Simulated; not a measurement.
How long does r²SCAN take for SnGeSiH5F?

SnGeSiH5F (SMILES [F][GeH]=[SnH][SiH3]) has 9 atoms, and is taken here as neutral and with spin multiplicity 1. A run at the r²SCAN-D4/def2-SVP level (115 basis functions) needed 1.7 s, on 2 threads of an Intel Xeon 6975P-C (Granite Rapids). Every run below took under ten seconds.

Neighbour distances include: Sn–Ge 2.65 Å, Sn–Si 2.62 Å, Ge–F 1.80 Å, Sn–H 1.78 Å. Single points, computed with an electronic-structure code. Hardware for each run: 2 threads of an Intel Xeon 6975P-C (Granite Rapids).

Method     Basis                     Energy (hartree)  HOMO–LUMO gap (eV)  Wall time  Notes
r²SCAN-D4  def2-SVP (115 functions)  −2683.20554       2.03                1.7 s      no search from other starts; core potential
HF         STO-3G (64 functions)     −8401.52944       –                   0.54 s

No cost ratio is given, since the runs differ in settings.

The r²SCAN-D4/def2-SVP run was launched with:
    dft run input.yaml --threads 2 --pin off --max-ram 4350MiB --events-out events.jsonl --progress --plain --runs-dir runs

Times are wall-clock times, each measured once on a host shared with other jobs, which makes it rough. The times of the program are those of a development build of December 2026. Unless noted, its times include a search for a lower state from other starts. Results belong to these settings; their convergence is not shown here.
